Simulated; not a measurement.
# How long does B3LYP take for C2H8BN3?

C2H8BN3 (SMILES BC(N)=NCN) has 14 atoms, and is taken here as neutral and with spin multiplicity 1. A geometry optimisation at the B3LYP/def2-SVP level (124 basis functions) finished in 2.6 min, on 2 threads of an Arm Neoverse V1. Every run below took under five minutes.

Neighbour distances at the start include: C–N 1.26 to 1.45 Å, B–C 1.59 Å, N–H 1.03 to 1.11 Å, C–H 1.10 to 1.14 Å. Geometry optimisations, computed with an electronic-structure code. Settings: def2-SVP (124 functions). Each run used 2 threads of an Arm Neoverse V1.

| Method | Energy (hartree) | Dipole (D) | Wall time |
| --- | --- | --- | --- |
| PBE-D4 | −269.57433 | 5.73 | 1.8 min |
| B3LYP | −269.90961 | 5.54 | 2.6 min |

No ratio is drawn from the two times, since the runs differ in settings.

The B3LYP run was launched with `dft run input.yaml --threads 2 --pin off --max-ram 3072MiB --backend cpu --events-out ev --progress --plain --runs-dir out`.

Times are wall-clock times, each measured once on a host shared with other jobs, which makes it rough. The times of the program are those of a development build of December 2026. Unless noted, its times include a search for a lower state from other starts. The results hold for the settings shown, and need not be converged.
